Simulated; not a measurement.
# In3Ga2 at 4 levels of theory: results, times and hardware

In3Ga2 has 5 atoms, and is taken here with a charge of +1 and with spin multiplicity 1. A run at the PBE0-D4/def2-TZVP level (246 basis functions) finished in 15 s, on 4 threads of an Arm Neoverse V1. Every run below took under a minute.

Neighbour distances: In–In 2.91 Å, In–Ga 2.71 to 2.90 Å, Ga–Ga 2.45 Å. Single points, computed with an electronic-structure code. Settings: no search from other starts; core potential. Each one ran with 4 threads of an Arm Neoverse V1.

| Method | Basis | Energy (hartree) | HOMO–LUMO gap (eV) | Wall time | Notes |
| --- | --- | --- | --- | --- | --- |
| PBE-D4 | def2-TZVP (246 functions) | −4419.44114 | 0.07 | 4.5 s | started from an earlier run |
| r²SCAN-D4 | def2-TZVP (246 functions) | −4420.16883 | 0.21 | 9.5 s | started from an earlier run |
| PBE0-D4 | def2-TZVP (246 functions) | −4419.48443 | 1.21 | 15 s |  |
| ωB97M-V | def2-mTZVPP (180 functions) | −4419.59048 | – | 48 s |  |

No ratio to PBE-D4/def2-TZVP is drawn for r²SCAN-D4/def2-TZVP, PBE0-D4/def2-TZVP or ωB97M-V/def2-mTZVPP, because of different settings or a start from an earlier run.

The PBE0-D4/def2-TZVP run was launched with `dft run in.yaml --threads 4 --pin off --events-out ev --progress --plain --max-ram 4787MiB`.

Each time is the wall time of a single run on a shared host, where other jobs can slow it. The times of the program are those of a development build of December 2026. Results belong to these settings; their convergence is not shown here.
